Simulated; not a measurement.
# The cost of calculations on GeSi3H9F

GeSi3H9F (SMILES F[SiH]([SiH3])[SiH2][GeH3]) has 14 atoms, and is taken here as neutral and with spin multiplicity 1. A run at the CCSD(T)/def2-SVP level (145 basis functions) finished in 59 s, on 2 threads of an Intel Xeon at 2.5 GHz (Skylake/Cascade Lake).

Neighbour distances include: Ge–Si 2.40 Å, Si–Si 2.36 Å, Si–F 1.65 Å, Ge–H 1.54 Å. Single points, computed with an electronic-structure code. Each run used 2 threads of an Intel Xeon at 2.5 GHz (Skylake/Cascade Lake).
- MP2 (def2-TZVPP, 331 functions; 25 frozen orbitals): 35 s; energy −3047.86127 hartree, correlation energy −0.88723 hartree
- CCSD(T) (def2-SVP, 145 functions; 25 frozen orbitals): 59 s; energy −3047.07863 hartree, correlation energy −0.81023 hartree

No ratio is drawn from the two times, since the runs differ in settings.

Another geometry was used too. Neighbour distances include: Ge–Si 2.34 Å, Si–Si 2.31 to 2.33 Å, Si–F 1.63 Å, Ge–H 1.50 Å. Single point, computed with an electronic-structure code. Settings: def2-SVP (145 functions); no search from other starts. r²SCAN-D4 took 5.1 s on 2 threads of an Intel Xeon at 2.5 GHz (Skylake/Cascade Lake). Result: energy −3050.02595 hartree, HOMO–LUMO gap 5.41 eV.

The CCSD(T)/def2-SVP run was launched with `dft run input.yaml --threads 2 --pin off --max-ram 5220MiB --events-out events.jsonl --progress --plain --runs-dir runs`.

Times are wall-clock times, each measured once on a host shared with other jobs, which makes it rough. The times of the program are those of a development build of December 2026. Unless noted, its times include a search for a lower state from other starts. Results belong to these settings; their convergence is not shown here.
